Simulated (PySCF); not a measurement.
# How long does PBE0 take for C6H5O?

C6H5O (SMILES O=C1[C]=CCC=C1) has 12 atoms, and is taken here as neutral and with spin multiplicity 2. A run at the PBE0-D3(BJ)/def2-TZVP level (247 basis functions) took 15 s in PySCF, on 1 thread of an AMD EPYC 9R45 (Zen 5).

Neighbour distances: C–O 1.21 Å, C–C 1.33 to 1.50 Å, C–H 1.09 to 1.11 Å. Single points, computed with PySCF 2.14.0 (with in-house routines). Settings: def2-TZVP (247 functions); unrestricted; density fitting. Each one ran with 1 thread of an AMD EPYC 9R45 (Zen 5).
- LDA: 18 s; energy −304.21085 hartree, dipole 5.29 D
- LC-ωPBE: 34 s; energy −306.64795 hartree, dipole 5.12 D
- PBE0-D3(BJ): 15 s; energy −306.52069 hartree, dipole 5.16 D

With matching settings and hardware, PBE0-D3(BJ) took about 0.81 times as long as LDA. A ratio under one can come from fewer iterations or a quieter host.

Each time is the wall time of a single run on a shared host, where other jobs can slow it. Results belong to these settings; their convergence is not shown here.
